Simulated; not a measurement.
# The cost of calculations on K7Ta8AlO24

The system is a supercell of composition K7Ta8AlO24 with a charge of +2 per cell. A run at the HSE06 level (40 atoms, 1×1×1 shifted k mesh) took 70 s, on 7 threads of an Arm Neoverse V2.

Cell: 40 atoms, edges of 7.971 Å, angles of 90°, 12.66 Å³ per atom. Single point with forces, populations and analysis of states, run with an electronic-structure code. Settings: plane waves to 420 eV with PAW; a 1×1×1 shifted k mesh; no spin polarisation; symmetry off. HSE06 took 70 s on 7 threads of an Arm Neoverse V2. Result: gap 4.41 eV, largest force 0.270 eV/Å.

Starting cell: 40 atoms, edges of 7.971 Å, angles of 90°, 12.66 Å³ per atom. Its atoms' positions may differ from those above. Relaxation of the atoms, run with an electronic-structure code. Further output: populations. Settings: plane waves to 420 eV with PAW; a 1×1×1 shifted k mesh; no spin polarisation; symmetry off. PBEsol took 50 s on 7 threads of an Arm Neoverse V2. Result: gap 2.89 eV.

The HSE06 run was launched with `dft run in.yaml --threads 7 --pin off --max-ram 13300MiB --runs-dir r --events-out ev --progress --plain`.

Times are wall-clock times, each measured once on a host shared with other jobs, which makes it rough. The times of the program are those of a development build of December 2026. Gaps lie between the cell's highest filled and lowest empty level on the k mesh. The 1×1×1 mesh is coarse, and a denser one would cost more. The results hold for the settings shown, and need not be converged.
